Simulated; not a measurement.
# The cost of calculations on SnNH6

SnNH6 has 8 atoms, and is taken here as neutral and with spin multiplicity 2. A geometry optimisation at the r²SCANh/def2-SVP level (70 basis functions) finished in 25 s, on 2 threads of an Arm Neoverse V1. Every run below took under a minute.

Neighbour distances at the start: Sn–H 1.72 to 1.76 Å, N–H 1.02 to 1.03 Å. No bond of normal length joins SnH3 and NH3, which come within 2.70 Å. Geometry optimisation, run with an electronic-structure code. Settings: def2-SVP (70 functions); unrestricted; core potential. r²SCANh took 25 s on 2 threads of an Arm Neoverse V1. Result: energy −272.57832 hartree, dipole 4.29 D.

Neighbour distances at the start: Sn–H 1.71 Å, N–H 1.00 to 1.03 Å. No bond of normal length joins SnH3 and NH3, which come within 2.95 Å. Geometry optimisation, run with an electronic-structure code. Settings: def2-SVP (70 functions); unrestricted; core potential. HF took 36 s on 1 thread of an Arm Neoverse V2. Result: energy −271.19287 hartree, dipole 3.27 D.

The r²SCANh run was launched with `dft run input.yaml --threads 2 --pin off --max-ram 3072MiB --backend cpu --events-out ev --progress --plain --runs-dir out`.

Times are wall-clock times, each measured once on a host shared with other jobs, which makes it rough. The times of the program are those of a development build of December 2026. Unless noted, its times include a search for a lower state from other starts. The results hold for the settings shown, and need not be converged.
